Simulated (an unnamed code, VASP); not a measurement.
# The cost of calculations on RbAsS3

The system is a crystal of composition RbAsS3. A relaxation of cell and atoms at the r²SCAN+rVV10 level (10 atoms, 4×4×4 k mesh) took 4.5 min in the unnamed code, on 4 threads of an Arm Neoverse V1.

Starting cell: 10 atoms, space group R3c, edges of 8.525 Å, angles of 48.3°, 31.67 Å³ per atom. Relaxation of cell and atoms, computed with the unnamed code. Settings: plane waves to 500 eV with PAW; a 4×4×4 k mesh; no spin polarisation. r²SCAN+rVV10 took 4.5 min on 4 threads of an Arm Neoverse V1. Result: relaxed volume 30.12 Å³/atom, gap 1.07 eV.

The cell is the same as at the start above. Single point with forces and stress, computed with VASP 6.6.1. Settings: plane waves to 500 eV with PAW (As, Rb_sv, S); a 4×4×4 k mesh; no spin polarisation; PBEsol. Result: gap 1.11 eV, pressure 0.1 GPa, largest force 0.040 eV/Å.

The r²SCAN+rVV10 run was launched with `dft run input.yaml --threads 4 --pin off --max-ram 4608MiB --backend cpu --events-out ev --progress --plain --runs-dir out`.

Each time is the wall time of a single run on a shared host, where other jobs can slow it. The unnamed code was a development build of December 2026, and later builds may differ in speed. Gaps are read on the k mesh, which can miss the band edges. The results hold for the settings shown, and need not be converged.
